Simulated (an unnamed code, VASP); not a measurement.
# Timings for MgC: PBE and r²SCAN

The system is a crystal of composition MgC. A relaxation of cell and atoms at the r²SCAN level (4 atoms, 6×6×6 k mesh) finished in 42 min in VASP, with 1 MPI rank on an Intel Xeon.

Starting cell: 2 atoms, space group Immm, edges of 3.359 Å, angles of 112.7°, 111.5° and 104.3°, 14.50 Å³ per atom. Relaxation of cell and atoms, computed with the unnamed code. Settings: plane waves to 420 eV with PAW; a 6×6×6 k mesh; no spin polarisation; PBE. Result: relaxed volume 11.97 Å³/atom, no gap.

Starting cell: 4 atoms, space group Immm, edges of 3.349, 3.603 and 6.871 Å, angles of 80.4°, 75.9° and 117.7°, 16.83 Å³ per atom. Relaxation of cell and atoms, run with VASP 6.6.1. Settings: plane waves to 660 eV with PAW (C, Mg); a 6×6×6 k mesh; no spin polarisation. r²SCAN took 42 min with 1 MPI rank on an Intel Xeon. Result: relaxed volume 11.45 Å³/atom, no gap.

The time of r²SCAN includes a first relaxation with PBE, which took 6.2 min.

Each step of the r²SCAN run was launched with `mpirun -np 1 vasp_std > vasp.out`.

Times are wall-clock times, each measured once on a host shared with other jobs, which makes it rough. Results belong to these settings; their convergence is not shown here.
